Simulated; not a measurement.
What r²SCAN and CCSD(T) cost for C4H4O3S

C4H4O3S (SMILES CSc1coc(=O)o1) has 12 atoms, and is taken here as neutral and with spin multiplicity 1. A run at the CCSD(T)/def2-SVP level (136 basis functions) finished in 25 s, on 4 threads of an Arm Neoverse V1. Every run below took under a minute.

Neighbour distances: C–S 1.74 to 1.83 Å, C–O 1.19 to 1.39 Å, C–C 1.34 Å, C–H 1.09 to 1.10 Å. Single points, run with an electronic-structure code. Hardware for each run: 4 threads of an Arm Neoverse V1.

Method   Basis                       Energy (hartree)  Correlation energy (hartree)  Wall time  Notes
MP2      def2-TZVPP (315 functions)  −777.55847        −1.49260                      8.1 s      12 frozen orbitals
CCSD(T)  def2-SVP (136 functions)    −776.75065        −1.27578                      25 s       12 frozen orbitals

No cost ratio is given, since the runs differ in settings.

Another geometry was used too. Neighbour distances: C–S 1.74 to 1.82 Å, C–O 1.19 to 1.38 Å, C–C 1.34 Å, C–H 1.07 to 1.09 Å. Single point, run with an electronic-structure code. Settings: def2-SVP (136 functions); no search from other starts. r²SCAN-D4 took 1.8 s on 4 threads of an Arm Neoverse V1. Result: energy −778.04649 hartree.

The CCSD(T)/def2-SVP run was launched with:
    dft run input.yaml --threads 4 --pin off --max-ram 7830MiB --events-out events.jsonl --progress --plain --runs-dir runs

Times are wall-clock times, each measured once on a shared host, where other jobs can slow it. The times of the program are those of a development build of December 2026. Unless noted, its times include a search for a lower state from other starts. Results belong to these settings; their convergence is not shown here.
